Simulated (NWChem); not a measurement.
# What HF and B3LYP cost for C3H6N

C3H6N (SMILES CCC=[N]) has 10 atoms, and is taken here as neutral and with spin multiplicity 2. A run at the B3LYP/6-31G* level (72 basis functions) finished in 53 s in NWChem, on 1 thread of an Intel Xeon 6975P-C (Granite Rapids). Every run below took under a minute.

Neighbour distances: C–N 1.22 Å, C–C 1.52 Å, C–H 1.09 to 1.10 Å. Single points with forces, computed with NWChem 7.3.0. Settings: unrestricted. Each run used 1 thread of an Intel Xeon 6975P-C (Granite Rapids).

| Method | Basis | Energy (hartree) | Dipole (D) | Wall time | Notes |
| --- | --- | --- | --- | --- | --- |
| HF | 3-21G (48 functions) | −170.54498 | 2.83 | 3.9 s |  |
| B3LYP | 6-31G* (72 functions) | −172.61507 | 2.91 | 53 s | Cartesian functions |

No ratio is drawn from the two times, since the runs differ in settings. ⟨S²⟩ of the unrestricted determinant reaches 0.93, against 0.75 for a pure spin state.

The B3LYP/6-31G* run was launched with `python run.py`.

Times are wall-clock times, each measured once on a shared host, where other jobs can slow it. The results hold for the settings shown, and need not be converged.
